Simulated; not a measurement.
# What PBE and B3LYP cost for BHClF4

BHClF4 has 7 atoms, and is taken here with a charge of −1 and with spin multiplicity 1. A geometry optimisation at the B3LYP-D4/def2-SVPD level (147 basis functions) needed 98 s, on 1 thread of an Arm Neoverse V2.

Neighbour distances at the start: B–F 1.40 to 1.48 Å, Cl–H 1.37 Å. No bond of normal length joins BF4 and HCl, which come within 1.49 Å. Geometry optimisation, computed with an electronic-structure code. Settings: def2-SVPD (147 functions). B3LYP-D4 took 98 s on 1 thread of an Arm Neoverse V2. Result: energy −884.96067 hartree.

Neighbour distances at the start: B–F 1.38 to 1.40 Å, Cl–H 1.27 Å. No bond of normal length joins BF4 and HCl, which come within 2.07 Å. Geometry optimisation, run with an electronic-structure code. Settings: STO-3G (35 functions); unrestricted. PBE-D4 took 9.9 s on 1 thread of an AMD EPYC 9R45 (Zen 5). Result: energy −873.44242 hartree.

The B3LYP-D4/def2-SVPD run was launched with `dft run input.yaml --threads 1 --pin off --max-ram 2560MiB --backend cpu --events-out ev --progress --plain --runs-dir out`.

Times are wall-clock times, each measured once on a host shared with other jobs, which makes it rough. The times of the program are those of a development build of December 2026. Unless noted, its times include a search for a lower state from other starts. Results belong to these settings; their convergence is not shown here.
